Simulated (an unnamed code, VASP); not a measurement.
# The cost of calculations on ZrTiS6

The system is a periodic cell of composition ZrTiS6. A relaxation of cell and atoms at the r²SCAN+rVV10 level (8 atoms, 4×6×4 k mesh) finished in 2.2 min in the unnamed code, on 4 threads of an Arm Neoverse V2.

Starting cell: 8 atoms, space group P-1, edges of 5.390, 4.625 and 7.687 Å, angles of 55.4°, 93.5° and 79.1°, 18.93 Å³ per atom. Relaxation of cell and atoms, run with the unnamed code. Settings: plane waves to 500 eV with PAW; a 4×6×4 k mesh; no spin polarisation. r²SCAN+rVV10 took 2.2 min on 4 threads of an Arm Neoverse V2. Result: relaxed volume 19.45 Å³/atom, no gap.

The cell is the same as at the start above. Single point with forces and stress, run with VASP 6.6.1. Settings: plane waves to 500 eV with PAW (S, Ti_sv, Zr_sv); a 4×6×4 k mesh; no spin polarisation; PBEsol, with 1 MPI rank on an Intel Xeon. Result: no gap, pressure −0.1 GPa, largest force 0.083 eV/Å.

The r²SCAN+rVV10 run was launched with `dft run input.yaml --threads 4 --pin off --max-ram 4608MiB --backend cpu --events-out ev --progress --plain --runs-dir out`.

Times are wall-clock times, each measured once on a shared host, where other jobs can slow it. The times of the unnamed code are those of a development build of December 2026. The results hold for the settings shown, and need not be converged.
